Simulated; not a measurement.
# Ru2H4: results and run times by method

Ru2H4 has 6 atoms, and is taken here as neutral and with spin multiplicity 1. A run at the PBE0-D4/def2-TZVP level (104 basis functions) finished in 1.2 s, on 4 threads of an Arm Neoverse V2. Every run below took under ten seconds.

Neighbour distances: Ru–Ru 2.17 Å, Ru–H 1.56 Å. Single points, computed with an electronic-structure code. Settings: def2-TZVP (104 functions); core potential. Each run used 4 threads of an Arm Neoverse V2.
- PBE-D4 (no search from other starts; started from an earlier run): 0.80 s; energy −192.18835 hartree
- r²SCAN-D4 (no search from other starts; started from an earlier run): 1.6 s; energy −192.19671 hartree, HOMO–LUMO gap 0.05 eV
- PBE0-D4: 1.2 s; energy −192.06815 hartree, HOMO–LUMO gap 2.12 eV

No ratio to PBE-D4 is drawn for r²SCAN-D4 or PBE0-D4, because of different settings or a start from an earlier run.

The PBE0-D4 run was launched with `dft run in.yaml --threads 4 --pin off --events-out ev --progress --plain --max-ram 3916MiB`.

Times are wall-clock times, each measured once on a shared host, where other jobs can slow it. The times of the program are those of a development build of December 2026. Unless noted, its times include a search for a lower state from other starts. The results hold for the settings shown, and need not be converged.
